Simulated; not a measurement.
How long does CCSD(T) take for C4HClN2S?

C4HClN2S (SMILES N#Cc1scnc1Cl) has 9 atoms, and is taken here as neutral and with spin multiplicity 1. A run at the CCSD(T)/def2-SVP level (125 basis functions) took 23 s, on 2 threads of an Intel Xeon. Every run below took under a minute.

Neighbour distances include: C–Cl 1.72 Å, C–S 1.74 to 1.75 Å, C–N 1.18 to 1.36 Å, C–C 1.40 to 1.41 Å. Single points, computed with an electronic-structure code. Hardware for each run: 2 threads of an Intel Xeon.

Method   Basis                       Energy (hartree)  Correlation energy (hartree)  Wall time  Notes
MP2      def2-TZVPP (284 functions)  −1119.41968       −1.36226                      17 s       16 frozen orbitals
CCSD(T)  def2-SVP (125 functions)    −1118.62975       −1.17165                      23 s       16 frozen orbitals

No ratio is drawn from the two times, since the runs differ in settings.

Another geometry was used too. Neighbour distances include: C–Cl 1.70 Å, C–S 1.73 to 1.74 Å, C–N 1.15 to 1.35 Å, C–C 1.38 to 1.40 Å. Single point, run with an electronic-structure code. Settings: def2-SVP (125 functions); no search from other starts. r²SCAN-D4 took 2.7 s on 2 threads of an Intel Xeon at 2.7 GHz. Result: energy −1120.22629 hartree, HOMO–LUMO gap 3.87 eV.

The CCSD(T)/def2-SVP run was launched with:
    dft run input.yaml --threads 2 --pin off --max-ram 4350MiB --events-out events.jsonl --progress --plain --runs-dir runs

Times are wall-clock times, each measured once on a shared host, where other jobs can slow it. The times of the program are those of a development build of December 2026. Unless noted, its times include a search for a lower state from other starts. The results hold for the settings shown, and need not be converged.
